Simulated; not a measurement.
# Timings for CH6BF2N: PBE, CCSD(T) and more

CH6BF2N has 11 atoms, and is taken here as neutral and with spin multiplicity 1. A run at the CCSD(T)/def2-TZVPP level (239 basis functions) finished in 2.2 min, on 4 threads of an Arm Neoverse V1. Every run below took under five minutes.

Neighbour distances include: B–F 1.35 Å, C–N 1.45 Å, B–N 1.54 Å, N–H 1.01 Å. No bond of normal length joins CH4BF2N, H and H, which come within 1.02 Å. The geometry comes from a search for a transition state. Single points, computed with an electronic-structure code. Each run used 4 threads of an Arm Neoverse V1.

| Method | Basis | Energy (hartree) | Correlation energy (hartree) | HOMO–LUMO gap (eV) | Wall time | Notes |
| --- | --- | --- | --- | --- | --- | --- |
| LDA | def2-TZVPP (239 functions) | −318.82883 | – | – | 1.1 s |  |
| PBE-D4 | def2-TZVPP (239 functions) | −320.86318 | – | – | 1.7 s |  |
| B97M-V | def2-TZVPP (239 functions) | −321.14116 | – | – | 7.5 s |  |
| r²SCAN-D4 | def2-TZVPP (239 functions) | −321.06119 | – | – | 3.4 s |  |
| HF | STO-3G (31 functions) | −315.07003 | – | – | 0.10 s |  |
| B3LYP-D4 | def2-TZVPP (239 functions) | −321.23274 | – | – | 1.9 s |  |
| PBE0-D4 | def2-TZVPP (239 functions) | −320.87769 | – | 8.53 | 2.2 s |  |
| ωB97M-V | def2-TZVPP (239 functions) | −321.09840 | – | – | 6.5 s |  |
| B2PLYP | def2-TZVPP (239 functions) | −320.99646 | – | – | 4.1 s | 5 frozen orbitals |
| MP2 | def2-QZVPP (465 functions) | −320.68652 | −1.11133 | – | 18 s | 5 frozen orbitals |
| RPA@PBE | def2-TZVPP (239 functions) | −321.11640 | −1.61415 | – | 4.5 s | 5 frozen orbitals |
| CCSD(T) | def2-TZVPP (239 functions) | −320.65060 | −1.09013 | – | 2.2 min | 5 frozen orbitals |

With matching settings and hardware, B2PLYP/def2-TZVPP took about 2.4 times as long as PBE-D4/def2-TZVPP, RPA@PBE/def2-TZVPP about 2.6 times and CCSD(T)/def2-TZVPP about 78 times. No ratio to PBE-D4/def2-TZVPP is drawn for MP2/def2-QZVPP, since the runs differ in settings.

The CCSD(T)/def2-TZVPP run was launched with `dft run in.yaml --threads 4 --pin off --events-out ev --progress --plain --max-ram 9574MiB`.

Times are wall-clock times, each measured once on a shared host, where other jobs can slow it. The program was a development build of December 2026, and later builds may differ in speed. Unless noted, its times include a search for a lower state from other starts. The results hold for the settings shown, and need not be converged.
